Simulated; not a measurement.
# GeS3: results and run times by method

GeS3 has 4 atoms, and is taken here as neutral and with spin multiplicity 1. A run at the PBE0-D4/def2-TZVPD level (192 basis functions) needed 3.4 s, on 4 threads of an Arm Neoverse V1, building on an earlier run. Every run below took under ten seconds.

Neighbour distances: Ge–S 2.07 to 2.14 Å. Single points, run with an electronic-structure code. Settings: def2-TZVPD (192 functions); no search from other starts; started from an earlier run. Hardware for each run: 4 threads of an Arm Neoverse V1.

| Method | Energy (hartree) | HOMO–LUMO gap (eV) | Wall time |
| --- | --- | --- | --- |
| PBE-D4 | −3270.81017 | 0.23 | 1.9 s |
| r²SCAN-D4 | −3271.52327 | 0.28 | 4.7 s |
| PBE0-D4 | −3270.92465 | 1.35 | 3.4 s |

No ratio to PBE-D4 is drawn for r²SCAN-D4 or PBE0-D4, because of a start from an earlier run.

The PBE0-D4 run was launched with `dft run in.yaml --threads 4 --pin off --events-out ev --progress --plain --max-ram 3916MiB`.

Times are wall-clock times, each measured once on a shared host, where other jobs can slow it. The times of the program are those of a development build of December 2026. The results hold for the settings shown, and need not be converged.
